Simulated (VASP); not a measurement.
Timings for Mg3ZnSi4P8: PBEsol, HSE06 and more

The system is a periodic cell of composition Mg3ZnSi4P8. A run at the HSE06 level (64 atoms, 1×1×1 k mesh) finished in 7.3 min in VASP, on one NVIDIA H100 GPU and 1 MPI rank on an AMD EPYC 7R13 (Zen 3).

Cell: 64 atoms, space group P1, edges of 11.222, 11.221 and 10.280 Å, angles of 90°, 20.23 Å³ per atom. Single points with forces and stress, computed with VASP 6.6.1. Settings: plane waves to 520 eV with PAW (Mg, P, Si, Zn); no spin polarisation.

Method  k mesh         Gap (eV)  Pressure (GPa)  Largest force (eV/Å)  Wall time  Hardware                                               Notes
PBEsol  1×1×1 shifted  1.85      0.0             0.071                 27 min     1 MPI rank, Intel Xeon Platinum 8259CL (Cascade Lake)  symmetry off
r²SCAN  1×1×1          1.56      0.5             0.264                 13 min     1 MPI rank, Intel Xeon 6975P-C (Granite Rapids)
HSE06   1×1×1          1.98      0.5             0.433                 7.3 min    1 × NVIDIA H100 + 1 MPI rank, AMD EPYC 7R13 (Zen 3)    PRECFOCK = Fast

No ratio to PBEsol is drawn for r²SCAN or HSE06, since the runs differ in hardware and settings. The times of r²SCAN and HSE06 include a first step with PBE, which took 3.9 min and 75 s.

Each step of the HSE06 run was launched with:
    mpirun -np 1 vasp_gam > vasp.out

Times are wall-clock times, each measured once on a host shared with other jobs, which makes it rough. Other jobs may have used the GPU too. Gaps are read on the k mesh, which can miss the band edges. Results belong to these settings; their convergence is not shown here.
